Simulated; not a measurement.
The cost of calculations on ZrIr2

The system is a crystal of composition ZrIr2. A relaxation of cell and atoms at the r²SCAN level (6 atoms, 8×8×8 k mesh) took 90 s, on 1 thread of an Arm Neoverse V2. Every run below took under five minutes.

Starting cell: 6 atoms, space group Fd-3m, edges of 5.204 Å, angles of 60°, 16.61 Å³ per atom. Relaxations of cell and atoms, run with an electronic-structure code. Settings: an 8×8×8 k mesh; no spin polarisation.

Method  Basis        Relaxed volume (Å³/atom)  Gap (eV)  Wall time  Hardware                                                Notes
PBE     PAW, 420 eV  17.04                     none      1.8 min    1 thread, Intel Xeon at 2.5 GHz (Skylake/Cascade Lake)
PBEsol  PAW, 420 eV  16.52                     none      41 s       1 thread, Arm Neoverse V1                               also fields on a grid
r²SCAN  PAW, 500 eV  16.78                     none      90 s       1 thread, Arm Neoverse V2                               also fields on a grid

No ratio to PBE is drawn for r²SCAN, since the runs differ in hardware and settings.

The r²SCAN run was launched with:
    dft run input.yaml --threads 1 --pin off --max-ram 2560MiB --backend cpu --events-out ev --progress --plain --runs-dir out

Times are wall-clock times, each measured once on a host shared with other jobs, which makes it rough. The times of the program are those of a development build of December 2026. The results hold for the settings shown, and need not be converged.
